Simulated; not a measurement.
# What PBE and CCSD(T) cost for CHSSi

CHSSi has 4 atoms, and is taken here with a charge of +1 and with spin multiplicity 1. A run at the CCSD(T)/def2-TZVPP level (129 basis functions) finished in 9.0 s, on 2 threads of an Arm Neoverse V1. Every run below took under ten seconds.

Neighbour distances: C–S 1.57 Å, Si–C 1.80 Å, C–H 1.21 Å. Single points, computed with an electronic-structure code. Settings: def2-TZVPP (129 functions). Each one ran with 2 threads of an Arm Neoverse V1.
- PBE-D4: 1.6 s; energy −725.66230 hartree
- r²SCAN-D4: 3.3 s; energy −725.93652 hartree
- B3LYP-D4: 1.6 s; energy −726.06309 hartree
- PBE0-D4: 1.6 s; energy −725.70915 hartree, HOMO–LUMO gap 2.36 eV
- ωB97M-V: 5.5 s; energy −725.97087 hartree
- CCSD(T) (11 frozen orbitals): 9.0 s; energy −725.01422 hartree, correlation energy −0.45656 hartree

At the same numerical settings on the same kind of machine, r²SCAN-D4 took about 2.1 times as long as PBE-D4, ωB97M-V about 3.6 times and CCSD(T) about 5.8 times.

The CCSD(T) run was launched with `dft run in.yaml --threads 2 --pin off --events-out ev --progress --plain --max-ram 4352MiB`.

Each time is the wall time of a single run on a shared host, where other jobs can slow it. The times of the program are those of a development build of December 2026. Unless noted, its times include a search for a lower state from other starts. Results belong to these settings; their convergence is not shown here.
